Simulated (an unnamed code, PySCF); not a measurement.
# C5H3FO2S at 4 levels of theory: results, times and hardware

C5H3FO2S (SMILES C=Cc1sc(=O)oc1F) has 12 atoms, and is taken here as neutral and with spin multiplicity 1. A run at the CCSD(T)/def2-SVP level (145 basis functions) finished in 47 s in the unnamed code, on 4 threads of an Arm Neoverse V1.

Neighbour distances include: C–S 1.77 to 1.78 Å, C–F 1.30 Å, C–O 1.18 to 1.38 Å, C–C 1.34 to 1.45 Å. Single points, computed with the unnamed code. Each run used 4 threads of an Arm Neoverse V1.
- MP2 (def2-TZVPP, 332 functions; 13 frozen orbitals): 12 s; energy −839.57745 hartree, correlation energy −1.64665 hartree
- CCSD(T) (def2-SVP, 145 functions; 13 frozen orbitals): 47 s; energy −838.66414 hartree, correlation energy −1.39915 hartree

No ratio is drawn from the two times, since the runs differ in settings.

Another geometry was used too. Neighbour distances include: C–S 1.76 to 1.79 Å, C–F 1.32 Å, C–O 1.19 to 1.35 Å, C–C 1.33 to 1.45 Å. NMR calculation, run with PySCF 2.14.0 (with in-house routines). Settings: pcSseg-1 (175 functions); density fitting; continuum solvent, cyclohexane; B3LYP. Result: mean C shielding 44.4 ppm, mean H shielding 25.77 ppm, HOMO–LUMO gap 4.95 eV.

Neighbour distances include: C–S 1.76 to 1.79 Å, C–F 1.32 Å, C–O 1.19 to 1.35 Å, C–C 1.33 to 1.45 Å. Single point, run with the unnamed code. Settings: def2-SVP (145 functions); no search from other starts. r²SCAN-D4 took 2.2 s on 4 threads of an Arm Neoverse V1. Result: energy −840.07967 hartree.

The CCSD(T)/def2-SVP run was launched with `dft run input.yaml --threads 4 --pin off --max-ram 7830MiB --events-out events.jsonl --progress --plain --runs-dir runs`.

Each time is the wall time of a single run on a shared host, where other jobs can slow it. The times of the unnamed code are those of a development build of December 2026. Unless noted, its times include a search for a lower state from other starts. Results belong to these settings; their convergence is not shown here.
